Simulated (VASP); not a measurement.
# YbFe3 at 3 levels of theory: results, times and hardware

The system is a crystal of composition YbFe3. A run at the r²SCAN level (4 atoms, 8×8×8 k mesh) took 34 min in VASP, with 1 MPI rank on an AMD EPYC (Zen 3).

Cell: 4 atoms, space group Pm-3m, edges of 3.915 Å, angles of 90°, 15.00 Å³ per atom. Single points with populations, computed with VASP 6.6.1. Settings: an 8×8×8 k mesh; spin-polarised.
- PBE (plane waves to 520 eV with PAW (Fe, Yb)): 4.0 min with 1 MPI rank on an Intel Xeon 6975P-C (Granite Rapids); no gap, pressure 0.8 GPa, net moment 7.45 μB
- PBEsol (plane waves to 520 eV with PAW (Fe, Yb)): 4.0 min with 1 MPI rank on an Intel Xeon 6975P-C (Granite Rapids); no gap, pressure −7.0 GPa, net moment 7.48 μB
- r²SCAN (plane waves to 800 eV with PAW (Fe, Yb); also fields on a grid): 34 min with 1 MPI rank on an AMD EPYC (Zen 3); no gap, pressure 0.7 GPa, net moment 7.76 μB

No ratio to PBE is drawn for r²SCAN, since the runs differ in hardware and settings. The time of r²SCAN includes a first step with PBE, which took 10 min. A busy host probably lengthened the run of PBEsol.

Each step of the r²SCAN run was launched with `mpirun -np 1 vasp_std > vasp.out`.

Times are wall-clock times, each measured once on a shared host, where other jobs can slow it. Results belong to these settings; their convergence is not shown here.
